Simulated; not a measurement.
# CH6N2Si: results and run times by method

CH6N2Si (SMILES NC1N[SiH2]1) has 10 atoms, and is taken here as neutral and with spin multiplicity 3, which need not be its ground state. A run at the B97/STO-3G level (30 basis functions) needed 3.8 s, on 2 threads of an Arm Neoverse V1.

Neighbour distances include: Si–N 1.72 Å, Si–C 1.84 Å, C–N 1.42 to 1.50 Å, Si–H 1.48 Å. Single points with forces, run with an electronic-structure code. Settings: unrestricted. Each one ran with 2 threads of an Arm Neoverse V1.
- RPBE-D3(BJ) (aug-cc-pVDZ, 150 functions): 15 s; energy −440.53485 hartree, dipole 3.78 D
- B97 (STO-3G, 30 functions): 3.8 s; energy −435.03083 hartree, dipole 2.42 D

No ratio is drawn from the two times, since the runs differ in settings.

The B97/STO-3G run was launched with `dft run in.yaml --threads 2 --pin off --events-out ev --progress --plain --max-ram 4352MiB`.

Each time is the wall time of a single run on a shared host, where other jobs can slow it. The program was a development build of December 2026, and later builds may differ in speed. Unless noted, its times include a search for a lower state from other starts. Results belong to these settings; their convergence is not shown here.
